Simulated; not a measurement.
# The cost of calculations on CH4Cl3NSn

CH4Cl3NSn has 10 atoms, and is taken here with a charge of −1 and with spin multiplicity 2. A run at the LC-ωPBE/def2-mTZVPP level (180 basis functions) needed 3.5 s, on 4 threads of an Intel Xeon 6975P-C (Granite Rapids). Every run below took under ten seconds.

Neighbour distances include: Sn–Cl 2.30 to 2.31 Å, Sn–N 1.99 Å, C–N 1.46 Å, N–H 1.01 Å. Single points with forces, computed with an electronic-structure code. Settings: unrestricted; core potential. Hardware for each run: 4 threads of an Intel Xeon 6975P-C (Granite Rapids).
- wPBEh (def2-mTZVP, 152 functions; scalar-relativistic): 3.6 s; energy −1693.67514 hartree
- LC-ωPBE (def2-mTZVPP, 180 functions): 3.5 s; energy −1689.97883 hartree

No ratio is drawn from the two times, since the runs differ in settings.

The LC-ωPBE/def2-mTZVPP run was launched with `dft run in.yaml --threads 4 --pin off --events-out ev --progress --plain --max-ram 11315MiB`.

Each time is the wall time of a single run on a shared host, where other jobs can slow it. The times of the program are those of a development build of December 2026. Unless noted, its times include a search for a lower state from other starts. The results hold for the settings shown, and need not be converged.
